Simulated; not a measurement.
# Timings for MgZn3S4: PBE, HSE06 and more

The system is a crystal of composition MgZn3S4. A run at the HSE06 level (8 atoms, 2×4×2 k mesh) needed 1.7 min, on 4 threads of an AMD EPYC 7R43 (Zen 3). Every run below took under five minutes.

Cell: 8 atoms, space group Pm, edges of 6.308, 3.855 and 6.692 Å, angles of 90°, 20.34 Å³ per atom. Single points with forces, stress and bands on a path, run with an electronic-structure code. Settings: no spin polarisation. Each one ran with 4 threads of an AMD EPYC 7R43 (Zen 3).
- PBE (plane waves to 420 eV with PAW; 4×6×4 mesh): 14 s; gap 2.38 eV, pressure 1.9 GPa, largest force 0.056 eV/Å
- r²SCAN (plane waves to 500 eV with PAW; 4×6×4 mesh): 16 s; gap 2.95 eV, pressure 0.0 GPa, largest force 0.005 eV/Å
- HSE06 (plane waves to 420 eV with PAW; 2×4×2 mesh): 1.7 min; gap 3.59 eV, pressure 1.1 GPa, largest force 0.115 eV/Å
- PBE0 (plane waves to 420 eV with PAW; 2×4×2 mesh): 86 s; gap 4.28 eV, pressure 0.9 GPa, largest force 0.103 eV/Å

No ratio to PBE is drawn for r²SCAN, HSE06 or PBE0, since the runs differ in settings.

Starting cell: 8 atoms, space group Pm, edges of 6.276, 3.833 and 6.659 Å, angles of 90°, 20.03 Å³ per atom. Relaxation of cell and atoms, run with an electronic-structure code. Settings: plane waves to 500 eV with PAW; a 4×6×4 k mesh; no spin polarisation. r²SCAN+rVV10 took 2.7 min on 4 threads of an Intel Xeon at 2.5 GHz (Skylake/Cascade Lake). Result: relaxed volume 20.13 Å³/atom, gap 2.94 eV.

The HSE06 run was launched with `dft run input.yaml --threads 4 --pin off --max-ram 5529MiB --backend cpu --events-out ev --progress --plain --runs-dir out`.

Each time is the wall time of a single run on a host shared with other jobs, which makes it rough. The times of the program are those of a development build of December 2026. Gaps are read on the k mesh, which can miss the band edges. Results belong to these settings; their convergence is not shown here.
